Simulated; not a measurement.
# C4H5NO2 at 2 levels of theory: results, times and hardware

C4H5NO2 (SMILES N=CC1=COCO1) has 12 atoms, and is taken here as neutral and with spin multiplicity 1. A run at the r²SCAN-D4/def2-SVP level (123 basis functions) finished in 2.4 s, on 2 threads of an Intel Xeon at 2.7 GHz. Every run below took under ten seconds.

Neighbour distances include: C–O 1.36 to 1.42 Å, C–N 1.26 Å, C–C 1.34 to 1.45 Å, N–H 1.02 Å. Single points, run with an electronic-structure code. Hardware for each run: 2 threads of an Intel Xeon at 2.7 GHz.
- r²SCAN-D4 (def2-SVP, 123 functions; no search from other starts): 2.4 s; energy −360.09545 hartree
- HF (STO-3G, 40 functions): 0.47 s; energy −353.88516 hartree

No cost ratio is given, since the runs differ in settings.

The r²SCAN-D4/def2-SVP run was launched with `dft run input.yaml --threads 2 --pin off --max-ram 4350MiB --events-out events.jsonl --progress --plain --runs-dir runs`.

Times are wall-clock times, each measured once on a shared host, where other jobs can slow it. The times of the program are those of a development build of December 2026. Unless noted, its times include a search for a lower state from other starts. The results hold for the settings shown, and need not be converged.
